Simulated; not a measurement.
Timings for C2H7BO: BLYP and PBE0

C2H7BO has 11 atoms, and is taken here with a charge of −1 and with spin multiplicity 2. A run at the PBE0/def2-TZVPD level (214 basis functions) needed 8.7 s, on 2 threads of an Arm Neoverse V2. Every run below took under ten seconds.

Neighbour distances: B–O 1.36 Å, B–C 1.57 to 1.58 Å, O–H 0.96 Å, C–H 1.10 Å. Single point, run with an electronic-structure code. Settings: def2-TZVPD (214 functions); unrestricted; no search from other starts. PBE0 took 8.7 s on 2 threads of an Arm Neoverse V2. Result: energy −180.39725 hartree.

Neighbour distances: B–O 1.36 Å, B–C 1.57 to 1.58 Å, O–H 0.96 Å, C–H 1.10 Å. Single point with forces, run with an electronic-structure code. Settings: aug-cc-pVDZ (155 functions); unrestricted; no search from other starts. BLYP took 2.9 s on 4 threads of an Arm Neoverse V2. Result: energy −180.49017 hartree.

The PBE0/def2-TZVPD run was launched with:
    dft run input.yaml --threads 2 --pin off --max-ram 4350MiB --events-out events.jsonl --progress --plain --runs-dir runs

Each time is the wall time of a single run on a shared host, where other jobs can slow it. The times of the program are those of a development build of December 2026. Results belong to these settings; their convergence is not shown here.
